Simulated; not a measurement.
# C2H2Ca: results and run times by method

C2H2Ca (SMILES C#[C][CaH]) has 5 atoms, and is taken here as neutral and with spin multiplicity 1. A run at the CCSD(T)/def2-TZVPP level (126 basis functions) finished in 13 s, on 1 thread of an Intel Xeon Platinum 8375C (Ice Lake). Every run below took under a minute.

Neighbour distances: Ca–C 2.33 Å, C–C 1.24 Å, Ca–H 2.02 Å, C–H 1.08 Å. Single points, computed with an electronic-structure code. Hardware for each run: 1 thread of an Intel Xeon Platinum 8375C (Ice Lake).
- PBE0 (def2-TZVPD, 128 functions; also forces): 3.3 s; energy −754.65439 hartree, HOMO–LUMO gap 4.59 eV, dipole 3.81 D
- CCSD(T) (def2-TZVPP, 126 functions; 7 frozen orbitals): 13 s; energy −754.17428 hartree, correlation energy −0.56929 hartree

No cost ratio is given, since the runs differ in settings.

Another geometry was used too. Neighbour distances: Ca–C 2.22 Å, C–C 1.21 Å, Ca–H 1.76 Å, C–H 1.06 Å. Single point, computed with an electronic-structure code. Settings: def2-SVP (62 functions); no search from other starts. r²SCAN-D4 took 1.6 s on 1 thread of an Intel Xeon Platinum 8375C (Ice Lake). Result: energy −754.65908 hartree.

The CCSD(T)/def2-TZVPP run was launched with `dft run input.yaml --threads 1 --pin off --max-ram 2610MiB --events-out events.jsonl --progress --plain --runs-dir runs`.

Times are wall-clock times, each measured once on a host shared with other jobs, which makes it rough. The times of the program are those of a development build of December 2026. Unless noted, its times include a search for a lower state from other starts. Results belong to these settings; their convergence is not shown here.
